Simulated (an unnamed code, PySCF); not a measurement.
# C4H7NSe: results and run times by method

C4H7NSe (SMILES CCC([SeH])C#N) has 13 atoms, and is taken here as neutral and with spin multiplicity 1. A run at the CCSD(T)/def2-SVP level (137 basis functions) took 28 s in the unnamed code, on 4 threads of an Arm Neoverse V1.

Neighbour distances include: C–Se 2.00 Å, C–N 1.16 Å, C–C 1.46 to 1.54 Å, Se–H 1.47 Å. Single points, run with the unnamed code. Hardware for each run: 4 threads of an Arm Neoverse V1.

| Method | Basis | Energy (hartree) | Correlation energy (hartree) | Wall time | Notes |
| --- | --- | --- | --- | --- | --- |
| MP2 | def2-TZVPP (301 functions) | −2611.03994 | −1.13659 | 8.1 s | 14 frozen orbitals |
| CCSD(T) | def2-SVP (137 functions) | −2610.39732 | −1.02693 | 28 s | 14 frozen orbitals |

No cost ratio is given, since the runs differ in settings.

Another geometry was used too. Neighbour distances include: C–Se 2.01 Å, C–N 1.14 Å, C–C 1.43 to 1.53 Å, Se–H 1.45 Å. TDDFT calculation with polarisability, computed with PySCF 2.14.0 (with in-house routines). Settings: def2-SVPD (197 functions); density fitting; PBE0 (6 singlets and 2 triplets). Result: lowest singlet excitation 4.57 eV, HOMO–LUMO gap 6.14 eV.

Neighbour distances include: C–Se 2.01 Å, C–N 1.14 Å, C–C 1.43 to 1.53 Å, Se–H 1.45 Å. Single point, computed with the unnamed code. Settings: def2-SVP (137 functions); no search from other starts. r²SCAN-D4 took 2.2 s on 4 threads of an Arm Neoverse V1. Result: energy −2612.33844 hartree.

The CCSD(T)/def2-SVP run was launched with `dft run input.yaml --threads 4 --pin off --max-ram 7830MiB --events-out events.jsonl --progress --plain --runs-dir runs`.

Times are wall-clock times, each measured once on a host shared with other jobs, which makes it rough. The times of the unnamed code are those of a development build of December 2026. Unless noted, its times include a search for a lower state from other starts. Results belong to these settings; their convergence is not shown here.
